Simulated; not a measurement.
# Timings for GeSiHO: HF and r²SCAN

GeSiHO (SMILES [O-][Ge]#[SiH]) has 4 atoms, and is taken here with a charge of −1 and with spin multiplicity 1. A run at the r²SCAN-D4/def2-SVPD level (93 basis functions) finished in 1.2 s, on 2 threads of an Arm Neoverse V2. Every run below took under ten seconds.

Neighbour distances: Ge–Si 1.85 Å, Ge–O 1.55 Å, Si–H 1.15 Å. Single points, run with an electronic-structure code. Hardware for each run: 2 threads of an Arm Neoverse V2.

| Method | Basis | Energy (hartree) | Wall time | Notes |
| --- | --- | --- | --- | --- |
| r²SCAN-D4 | def2-SVPD (93 functions) | −2441.69098 | 1.2 s | no search from other starts |
| HF | STO-3G (33 functions) | −2411.31564 | 0.10 s |  |

No ratio is drawn from the two times, since the runs differ in settings.

The r²SCAN-D4/def2-SVPD run was launched with `dft run input.yaml --threads 2 --pin off --max-ram 4350MiB --events-out events.jsonl --progress --plain --runs-dir runs`.

Each time is the wall time of a single run on a host shared with other jobs, which makes it rough. The program was a development build of December 2026, and later builds may differ in speed. Unless noted, its times include a search for a lower state from other starts. Results belong to these settings; their convergence is not shown here.
